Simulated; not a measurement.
# The cost of calculations on CHClGaSi

CHClGaSi (SMILES Cl[Si]=[CH][Ga]) has 5 atoms, and is taken here as neutral and with spin multiplicity 2. A run at the r²SCAN-D4/def2-SVP level (87 basis functions) took 3.6 s, on 1 thread of an Intel Xeon 6975P-C (Granite Rapids). Every run below took under ten seconds.

Neighbour distances: Ga–C 2.12 Å, Si–Cl 2.11 Å, Si–C 1.82 Å, C–H 1.10 Å. Single points, computed with an electronic-structure code. Settings: unrestricted. Each one ran with 1 thread of an Intel Xeon 6975P-C (Granite Rapids).

| Method | Basis | Energy (hartree) | Wall time | Notes |
| --- | --- | --- | --- | --- |
| r²SCAN-D4 | def2-SVP (87 functions) | −2712.59545 | 3.6 s | no search from other starts |
| HF | STO-3G (42 functions) | −2679.10549 | 8.4 s |  |

No cost ratio is given, since the runs differ in settings. ⟨S²⟩ of the unrestricted determinant reaches 1.94, against 0.75 for a pure spin state.

The r²SCAN-D4/def2-SVP run was launched with `dft run input.yaml --threads 1 --pin off --max-ram 2610MiB --events-out events.jsonl --progress --plain --runs-dir runs`.

Times are wall-clock times, each measured once on a shared host, where other jobs can slow it. The times of the program are those of a development build of December 2026. Unless noted, its times include a search for a lower state from other starts. Results belong to these settings; their convergence is not shown here.
